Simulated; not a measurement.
# The cost of calculations on C4H4O2

C4H4O2 (SMILES OC=C=C1CO1) has 10 atoms, and is taken here as neutral and with spin multiplicity 1. A run at the CCSD(T)/def2-TZVPP level (242 basis functions) finished in 2.7 min, on 4 threads of an Arm Neoverse V1. Every run below took under five minutes.

Neighbour distances: C–O 1.35 to 1.46 Å, C–C 1.29 to 1.43 Å, O–H 0.96 Å, C–H 1.09 Å. Single points, computed with an electronic-structure code. Each one ran with 4 threads of an Arm Neoverse V1.

| Method | Basis | Energy (hartree) | Correlation energy (hartree) | HOMO–LUMO gap (eV) | Dipole (D) | Wall time | Notes |
| --- | --- | --- | --- | --- | --- | --- | --- |
| PBE-D4 | def2-TZVPP (242 functions) | −304.93773 | – | 4.75 | 1.84 | 2.3 s | also forces |
| r²SCAN-D4 | def2-TZVPP (242 functions) | −305.11463 | – | 5.16 | 1.90 | 3.8 s | also forces |
| PBE0-D4 | def2-TZVPP (242 functions) | −304.93575 | – | 6.93 | – | 2.3 s |  |
| ωB97M-V | def2-TZVPP (242 functions) | −305.17003 | – | 11.10 | 1.98 | 9.5 s | also forces |
| ωB97X-V | def2-TZVPP (242 functions) | −305.17373 | – | 11.40 | – | 6.0 s |  |
| B2PLYP | def2-TZVPP (242 functions) | −305.04075 | – | – | – | 4.8 s | 6 frozen orbitals |
| MP2 | def2-QZVPP (462 functions) | −304.69213 | −1.17119 | – | – | 20 s | 6 frozen orbitals |
| CCSD(T) | def2-TZVPP (242 functions) | −304.67138 | −1.16380 | – | – | 2.7 min | 6 frozen orbitals |

With matching settings and hardware, r²SCAN-D4/def2-TZVPP took about 1.7 times as long as PBE-D4/def2-TZVPP, and ωB97M-V/def2-TZVPP about 4.2 times. No ratio to PBE-D4/def2-TZVPP is drawn for the other higher levels, since the runs differ in settings.

The CCSD(T)/def2-TZVPP run was launched with `dft run in.yaml --threads 4 --pin off --events-out ev --progress --plain --max-ram 10444MiB`.

Each time is the wall time of a single run on a shared host, where other jobs can slow it. The program was a development build of December 2026, and later builds may differ in speed. Unless noted, its times include a search for a lower state from other starts. Results belong to these settings; their convergence is not shown here.
